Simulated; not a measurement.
# Mg6YSb: results and run times by method

The system is a crystal of composition Mg6YSb. A run at the r²SCAN level (8 atoms, 8×8×8 k mesh) took 3.7 min, on 1 thread of an Arm Neoverse V2. Every run below took under five minutes.

Cell: 8 atoms, space group Amm2, edges of 5.382, 6.587 and 6.587 Å, angles of 56.4°, 90° and 90°, 24.33 Å³ per atom. Single points with forces and stress, run with an electronic-structure code. Settings: no spin polarisation.

| Method | Basis | k mesh | Gap (eV) | Pressure (GPa) | Largest force (eV/Å) | Wall time | Hardware | Notes |
| --- | --- | --- | --- | --- | --- | --- | --- | --- |
| RPBE | PAW, 420 eV | 5×5×5 | none | 1.2 | 0.097 | 6.4 s | 4 threads, Intel Xeon at 2.7 GHz |  |
| r²SCAN | PAW, 500 eV | 8×8×8 | none | −0.7 | 0.123 | 3.7 min | 1 thread, Arm Neoverse V2 | also populations and fields on a grid |

No cost ratio is given, since the runs differ in hardware and settings.

The r²SCAN run was launched with `dft run input.yaml --threads 1 --pin off --max-ram 2560MiB --backend cpu --events-out ev --progress --plain --runs-dir out`.

Times are wall-clock times, each measured once on a host shared with other jobs, which makes it rough. The times of the program are those of a development build of December 2026. The results hold for the settings shown, and need not be converged.
